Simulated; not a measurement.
The cost of calculations on GeSiO

GeSiO has 3 atoms, and is taken here as neutral and with spin multiplicity 3, which need not be its ground state. A run at the CCSDT(Q)/cc-pVDZ level (59 basis functions) needed 59 s, on 1 thread of an Arm Neoverse V1.

Neighbour distances: Ge–Si 2.44 Å, Ge–O 2.00 Å, Si–O 1.60 Å. Single points, run with an electronic-structure code. Each one ran with 1 thread of an Arm Neoverse V1.

Method         Basis                   Energy (hartree)  Correlation energy (hartree)  Dipole (D)  Wall time  Notes
PBE            cc-pVDZ (59 functions)  −2441.12324       –                             –           3.1 s      unrestricted
revPBE         cc-pVDZ (59 functions)  −2441.41749       –                             –           3.0 s      unrestricted
r²SCAN         cc-pVDZ (59 functions)  −2441.58003       –                             1.27        9.5 s      unrestricted; also forces
HF             cc-pVDZ (59 functions)  −2439.10249       –                             –           2.0 s      unrestricted
B3LYP          cc-pVDZ (59 functions)  −2441.71592       –                             –           3.1 s      unrestricted
r²SCAN0        cc-pVDZ (59 functions)  −2441.54058       –                             –           7.0 s      unrestricted
ωB97M-V        cc-pVDZ (59 functions)  −2441.50967       –                             1.77        17 s       unrestricted; also forces
B2PLYP         cc-pVDZ (59 functions)  −2441.05228       –                             –           5.5 s      20 frozen orbitals; unrestricted
MP2            cc-pVDZ (59 functions)  −2457.14951       −0.34591                      –           7.5 s      15 frozen orbitals; restricted open-shell; scalar-relativistic
RPA@PBE        cc-pVDZ (59 functions)  −2439.58732       −0.53042                      –           4.5 s      20 frozen orbitals; unrestricted
MRCISD+Q(2,4)  STO-3G (32 functions)   −2411.24923       –                             –           3.0 s      restricted open-shell
CCSD(T)        cc-pVDZ (59 functions)  −2439.45667       −0.35417                      –           29 s       20 frozen orbitals; unrestricted; also forces
CCSDT(Q)       cc-pVDZ (59 functions)  −2439.45979       −0.35730                      –           59 s       20 frozen orbitals; unrestricted

No ratio to PBE/cc-pVDZ is drawn for the higher levels, because of different settings or searches for a lower state. CCSDT(Q)/cc-pVDZ lies 3.12 millihartree below CCSD(T)/cc-pVDZ.

The CCSDT(Q)/cc-pVDZ run was launched with:
    dft run in.yaml --threads 1 --pin off --events-out ev --progress --plain --max-ram 2393MiB

Each time is the wall time of a single run on a host shared with other jobs, which makes it rough. The program was a development build of December 2026, and later builds may differ in speed. Unless noted, its times include a search for a lower state from other starts. Results belong to these settings; their convergence is not shown here.
